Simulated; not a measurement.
# The cost of calculations on Mg8Ga3Al13O32

The system is a periodic cell of composition Mg8Ga3Al13O32. A run at the HSE06 level (56 atoms, 1×1×1 k mesh) needed 62 s, on 7 threads of an Arm Neoverse V2.

Cell: 56 atoms, space group C2/m, edges of 8.155 Å, angles of 90°, 9.69 Å³ per atom. Single point with forces, populations and analysis of states, computed with an electronic-structure code. Settings: plane waves to 420 eV with PAW; a 1×1×1 k mesh; no spin polarisation. HSE06 took 62 s on 7 threads of an Arm Neoverse V2. Result: gap 6.53 eV, largest force 0.159 eV/Å.

Starting cell: 56 atoms, space group P1, edges of 8.154 Å, angles of 90°, 9.68 Å³ per atom. Relaxation of the atoms and part of the cell, computed with an electronic-structure code. Further output: populations. Settings: plane waves to 420 eV with PAW; a 1×1×1 shifted k mesh; no spin polarisation; symmetry off. PBEsol took 21 s on 7 threads of an Arm Neoverse V2. Result: relaxed volume 9.69 Å³/atom, gap 5.52 eV.

The HSE06 run was launched with `dft run in.yaml --threads 7 --pin off --max-ram 13300MiB --runs-dir r --events-out ev --progress --plain`.

Each time is the wall time of a single run on a host shared with other jobs, which makes it rough. The times of the program are those of a development build of December 2026. Gaps are read on the k mesh, which can miss the band edges. The 1×1×1 mesh is coarse, and a denser one would cost more. Results belong to these settings; their convergence is not shown here.
